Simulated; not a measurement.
# How long does HSE06 take for MgSi24O48?

The system is a supercell of composition MgSi24O48 with a charge of +2 per cell. A run at the HSE06 level (73 atoms, 1×1×1 shifted k mesh) took 18 s, on one NVIDIA GB300 GPU and 8 threads of an Arm Neoverse V2. Every run below took under a minute.

Cell: 73 atoms, edges of 9.902, 9.902 and 10.886 Å, angles of 90°, 90° and 120°, 12.66 Å³ per atom. Single points with forces, populations and analysis of states, run with an electronic-structure code. Settings: a 1×1×1 shifted k mesh; no spin polarisation; symmetry off. Each one ran with one NVIDIA GB300 GPU and 8 threads of an Arm Neoverse V2.
- r²SCAN (plane waves to 500 eV with PAW): 4.8 s; gap 6.85 eV, largest force 0.211 eV/Å
- HSE06 (plane waves to 420 eV with PAW): 18 s; gap 8.02 eV, largest force 0.305 eV/Å

No ratio is drawn from the two times, since the runs differ in settings.

The HSE06 run was launched with `dft run in.yaml --threads 8 --pin off --max-ram 118750MiB --runs-dir r --events-out ev --progress --plain --backend cuda --devices 0,`.

Each time is the wall time of a single run on a host shared with other jobs, which makes it rough. Other jobs may have used the GPU too. The times of the program are those of a development build of December 2026. Gaps lie between the cell's highest filled and lowest empty level on the k mesh. The 1×1×1 mesh is coarse, and a denser one would cost more. Results belong to these settings; their convergence is not shown here.
